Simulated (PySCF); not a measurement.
# The cost of calculations on C9H11ClSi

C9H11ClSi (SMILES C=CC12C=C(Cl)C1C(C[SiH3])=C2) has 22 atoms, and is taken here as neutral and with spin multiplicity 1. An NMR calculation at the PBE0/pcSseg-1 level (256 basis functions) needed 52 s in PySCF, on 2 threads of an Intel Xeon Platinum 8559C (Emerald Rapids). Every run below took under a minute.

Neighbour distances include: C–Cl 1.71 Å, Si–C 1.90 Å, C–C 1.33 to 1.58 Å, Si–H 1.49 to 1.50 Å. NMR calculations, run with PySCF 2.14.0 (with in-house routines). Settings: pcSseg-1 (256 functions); density fitting. Each one ran with 2 threads of an Intel Xeon Platinum 8559C (Emerald Rapids).

| Method | Mean C shielding (ppm) | Mean H shielding (ppm) | HOMO–LUMO gap (eV) | Wall time | Notes |
| --- | --- | --- | --- | --- | --- |
| B97-2 | 73.7 | 27.00 | 5.83 | 34 s |  |
| PBE0 | 72.0 | 26.84 | 6.12 | 52 s | also field gradients and fields on a grid |

No ratio is drawn from the two times, since the runs differ in settings.

Each time is the wall time of a single run on a host shared with other jobs, which makes it rough. The results hold for the settings shown, and need not be converged.
